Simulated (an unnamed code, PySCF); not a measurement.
C5H2ClFOS: results and run times by method

C5H2ClFOS (SMILES O=c1ccsc(Cl)c1F) has 11 atoms, and is taken here as neutral and with spin multiplicity 1.

Neighbour distances include: C–Cl 1.72 Å, C–S 1.73 to 1.74 Å, C–F 1.34 Å, C–O 1.22 Å. Single points, computed with the unnamed code. Hardware for each run: 4 threads of an Arm Neoverse V1.

Method     Basis                     Energy (hartree)  Wall time  Notes
r²SCAN-D4  def2-SVP (144 functions)  −1224.37372       2.1 s      no search from other starts
HF         STO-3G (55 functions)     −1207.75552       0.26 s

No ratio is drawn from the two times, since the runs differ in settings.

Neighbour distances include: C–Cl 1.72 Å, C–S 1.73 to 1.74 Å, C–F 1.34 Å, C–O 1.22 Å. TDDFT calculation with polarisability, computed with PySCF 2.14.0 (with in-house routines). Settings: def2-SVPD (216 functions); density fitting; PBE0 (6 singlets and 2 triplets). Result: lowest singlet excitation 3.83 eV, HOMO–LUMO gap 5.19 eV.

The r²SCAN-D4/def2-SVP run was launched with:
    dft run input.yaml --threads 4 --pin off --max-ram 7830MiB --events-out events.jsonl --progress --plain --runs-dir runs

Each time is the wall time of a single run on a host shared with other jobs, which makes it rough. The unnamed code was a development build of December 2026, and later builds may differ in speed. Unless noted, its times include a search for a lower state from other starts. Results belong to these settings; their convergence is not shown here.
